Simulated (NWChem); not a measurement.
# How long does B3LYP take for CH3N2OSi?

CH3N2OSi (SMILES N#C[SiH](N)[O]) has 8 atoms, and is taken here as neutral and with spin multiplicity 2. A run at the B3LYP/6-31G* level (85 basis functions) needed 56 s in NWChem, on 1 thread of an AMD EPYC 9R45 (Zen 5). Every run below took under ten minutes.

Neighbour distances include: Si–O 1.52 Å, Si–N 1.74 Å, Si–C 1.93 Å, C–N 1.14 Å. Single points with forces, run with NWChem 7.3.0. Settings: unrestricted.
- BLYP (cc-pVDZ, 89 functions): 6.9 min on 1 thread of an Intel Xeon 6975P-C (Granite Rapids); energy −514.02473 hartree, dipole 5.01 D
- HF (3-21G, 55 functions): 12 s on 1 thread of an AMD EPYC 9R45 (Zen 5); energy −509.50864 hartree
- B3LYP (6-31G*, 85 functions; Cartesian functions): 56 s on 1 thread of an AMD EPYC 9R45 (Zen 5); energy −514.06843 hartree, dipole 5.17 D

No ratio to BLYP/cc-pVDZ is drawn for B3LYP/6-31G*, since the runs differ in hardware and settings.

The B3LYP/6-31G* run was launched with `nwchem input.nw > input.out`.

Each time is the wall time of a single run on a shared host, where other jobs can slow it. Results belong to these settings; their convergence is not shown here.
